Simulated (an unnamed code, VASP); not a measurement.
# What PBE and r²SCAN cost for BaH

The system is a crystal of composition BaH. A run at the r²SCAN level (2 atoms, 16×16×16 k mesh) needed 21 s in the unnamed code, on 1 thread of an Intel Xeon 6975P-C (Granite Rapids). Every run below took under five minutes.

Cell: 2 atoms, space group Fm-3m, edges of 4.107 Å, angles of 60°, 24.49 Å³ per atom. Single points with forces, stress, bands on a path, DOS, Bader charges and populations, computed with the unnamed code. Settings: a 16×16×16 k mesh; no spin polarisation. Hardware for each run: 1 thread of an Intel Xeon 6975P-C (Granite Rapids).
- LDA (plane waves to 420 eV with PAW): 14 s; no gap, pressure −2.5 GPa
- PBE (plane waves to 420 eV with PAW): 13 s; no gap, pressure 0.0 GPa
- r²SCAN (plane waves to 500 eV with PAW; also fields on a grid): 21 s; no gap, pressure −0.2 GPa

No ratio to PBE is drawn for r²SCAN, since the runs differ in settings.

Starting cell: 2 atoms, space group Fm-3m, edges of 4.184 Å, angles of 60°, 25.89 Å³ per atom. Relaxation of cell and atoms, run with VASP 6.6.1. Settings: plane waves to 550 eV with PAW (Ba_sv, H); a 12×12×12 k mesh; no spin polarisation; r²SCAN. Result: relaxed volume 24.75 Å³/atom, no gap.

r²SCAN includes a first relaxation with PBE.

The r²SCAN (unnamed code) run was launched with `dft run input.yaml --threads 1 --pin off --max-ram 2560MiB --backend cpu --events-out ev --progress --plain --runs-dir out`.

Each time is the wall time of a single run on a host shared with other jobs, which makes it rough. The times of the unnamed code are those of a development build of December 2026. The results hold for the settings shown, and need not be converged.
